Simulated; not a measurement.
# In3N2: results and run times by method

In3N2 has 5 atoms, and is taken here with a charge of −1 and with spin multiplicity 1. A run at the PBE0-D4/def2-TZVPD level (242 basis functions) took 6.0 s, on 4 threads of an Arm Neoverse V1.

Neighbour distances: In–In 3.02 Å, In–N 2.48 Å, N–N 1.12 Å. Single points, run with an electronic-structure code. Settings: def2-TZVPD (242 functions); no search from other starts; core potential. Hardware for each run: 4 threads of an Arm Neoverse V1.
- PBE-D4 (started from an earlier run): 3.1 s; energy −679.96647 hartree, HOMO–LUMO gap 0.60 eV
- r²SCAN-D4 (started from an earlier run): 7.0 s; energy −680.20611 hartree, HOMO–LUMO gap 0.80 eV
- PBE0-D4: 6.0 s; energy −679.92890 hartree, HOMO–LUMO gap 1.57 eV

No ratio to PBE-D4 is drawn for r²SCAN-D4 or PBE0-D4, because of different settings or a start from an earlier run. The highest filled level lies above zero in at least one run, where the extra charge is then held only by the finite basis.

The PBE0-D4 run was launched with `dft run in.yaml --threads 4 --pin off --events-out ev --progress --plain --max-ram 4787MiB`.

Times are wall-clock times, each measured once on a shared host, where other jobs can slow it. The times of the program are those of a development build of December 2026. Results belong to these settings; their convergence is not shown here.
